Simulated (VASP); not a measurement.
# What PBE and r²SCAN cost for Mg6ZrV

The system is a crystal of composition Mg6ZrV. A run at the r²SCAN level (8 atoms, 8×8×8 k mesh) took 86 min in VASP, with 1 MPI rank on an Intel Xeon.

Cell: 8 atoms, space group Amm2, edges of 4.952, 6.346 and 6.346 Å, angles of 59.3°, 90° and 90°, 21.43 Å³ per atom. Single point with forces, stress and populations, computed with VASP 6.6.1. Settings: plane waves to 520 eV with PAW (Mg, V_sv, Zr_sv); a 6×5×5 k mesh; spin-polarised. PBE took 7.7 min with 1 MPI rank on an AMD EPYC (Zen 5). Result: no gap, pressure 0.1 GPa, largest force 0.061 eV/Å, net moment 2.85 μB.

Another cell: 8 atoms, space group Amm2, edges of 4.816, 6.172 and 6.172 Å, angles of 59.3°, 90° and 90°, 19.72 Å³ per atom. Single point with forces, stress and populations, computed with VASP 6.6.1. Settings: plane waves to 660 eV with PAW (Mg, V_sv, Zr_sv); an 8×8×8 k mesh; spin-polarised. r²SCAN took 86 min with 1 MPI rank on an Intel Xeon. Result: no gap, pressure 5.1 GPa, largest force 0.265 eV/Å, net moment 3.14 μB.

The time of r²SCAN includes a first step with PBE, which took 27 min.

Each step of the r²SCAN run was launched with `mpirun -np 1 vasp_std > vasp.out`.

Each time is the wall time of a single run on a host shared with other jobs, which makes it rough. The results hold for the settings shown, and need not be converged.
